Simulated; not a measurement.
# The cost of calculations on AlGe2H5

AlGe2H5 has 8 atoms, and is taken here as neutral and with spin multiplicity 1. A run at the r²SCAN-D4/def2-SVP level (107 basis functions) needed 1.1 s, on 2 threads of an Intel Xeon 6975P-C (Granite Rapids).

Neighbour distances: Ge–Ge 2.48 Å, Ge–H 1.86 to 1.87 Å, Al–H 1.55 to 1.71 Å. No bond of normal length joins AlGe2H4 and H, which come within 1.95 Å. Single points, computed with an electronic-structure code. Each run used 2 threads of an Intel Xeon 6975P-C (Granite Rapids).

| Method | Basis | Energy (hartree) | HOMO–LUMO gap (eV) | Wall time | Notes |
| --- | --- | --- | --- | --- | --- |
| r²SCAN-D4 | def2-SVP (107 functions) | −4398.74237 | 2.42 | 1.1 s | no search from other starts |
| HF | STO-3G (50 functions) | −4345.25222 | – | 0.20 s |  |

No ratio is drawn from the two times, since the runs differ in settings.

The r²SCAN-D4/def2-SVP run was launched with `dft run input.yaml --threads 2 --pin off --max-ram 4350MiB --events-out events.jsonl --progress --plain --runs-dir runs`.

Times are wall-clock times, each measured once on a host shared with other jobs, which makes it rough. The program was a development build of December 2026, and later builds may differ in speed. Unless noted, its times include a search for a lower state from other starts. Results belong to these settings; their convergence is not shown here.
